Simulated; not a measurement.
# LuHO2: results and run times by method

The system is a crystal of composition LuHO2. A relaxation of cell and atoms at the r²SCAN+rVV10 level (8 atoms, 8×8×8 k mesh) needed 69 s, on 2 threads of an AMD EPYC 7R13 (Zen 3).

Starting cell: 8 atoms, space group I4_1/amd, edges of 6.294 Å, angles of 141.8°, 141.8° and 55.1°, 11.82 Å³ per atom. Relaxation of cell and atoms, run with an electronic-structure code. Settings: plane waves to 500 eV with PAW; an 8×8×8 k mesh; no spin polarisation. r²SCAN+rVV10 took 69 s on 2 threads of an AMD EPYC 7R13 (Zen 3). Result: relaxed volume 11.84 Å³/atom, no gap.

Starting cell: 16 atoms, space group P1, edges of 6.329, 12.573 and 6.252 Å, angles of 141.8°, 142° and 54.7°, 11.76 Å³ per atom. Relaxation of cell and atoms, computed with an electronic-structure code. Further output: fields on a grid. Settings: plane waves to 420 eV with PAW; a 6×6×6 k mesh; no spin polarisation. PBEsol took 11 min on one NVIDIA H100 GPU and 2 threads of an AMD EPYC 7R13 (Zen 3). Result: relaxed volume 12.05 Å³/atom, gap 3.61 eV.

The r²SCAN+rVV10 run was launched with `dft run input.yaml --threads 2 --pin off --max-ram 29491MiB --backend cpu --events-out ev --progress --plain --runs-dir out`.

Each time is the wall time of a single run on a shared host, where other jobs can slow it. Other jobs may have used the GPU too. The program was a development build of December 2026, and later builds may differ in speed. Gaps are read on the k mesh, which can miss the band edges. Results belong to these settings; their convergence is not shown here.
